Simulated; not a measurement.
SnH3O3Br: results and run times by method

SnH3O3Br has 8 atoms, and is taken here with a charge of +1 and with spin multiplicity 2. A run at the PBE0/def2-TZVPD level (260 basis functions) finished in 2.6 min, on 2 threads of an Intel Xeon Gold 6455B (Sapphire Rapids). Every run below took under five minutes.

Neighbour distances: Sn–Br 2.48 Å, Sn–O 1.96 Å, O–H 0.97 Å. Single point, run with an electronic-structure code. Settings: def2-TZVPD (260 functions); unrestricted; core potential. PBE0 took 2.6 min on 2 threads of an Intel Xeon Gold 6455B (Sapphire Rapids). Result: energy −3015.21137 hartree.

Another geometry was used too. Neighbour distances: Sn–Br 3.07 Å, Sn–O 2.42 to 2.43 Å, O–H 1.20 Å. The geometry need not be a minimum. Single point with forces, computed with an electronic-structure code. Settings: def2-TZVPD (260 functions); restricted open-shell; scalar-relativistic; core potential. revPBE-D3(BJ) took 2.8 min on 4 threads of an Arm Neoverse V2. Result: energy −3040.23188 hartree.

The PBE0 run was launched with:
    dft run input.yaml --threads 2 --pin off --max-ram 5220MiB --events-out events.jsonl --progress --plain --runs-dir runs

Times are wall-clock times, each measured once on a host shared with other jobs, which makes it rough. The program was a development build of December 2026, and later builds may differ in speed. Unless noted, its times include a search for a lower state from other starts. Results belong to these settings; their convergence is not shown here.
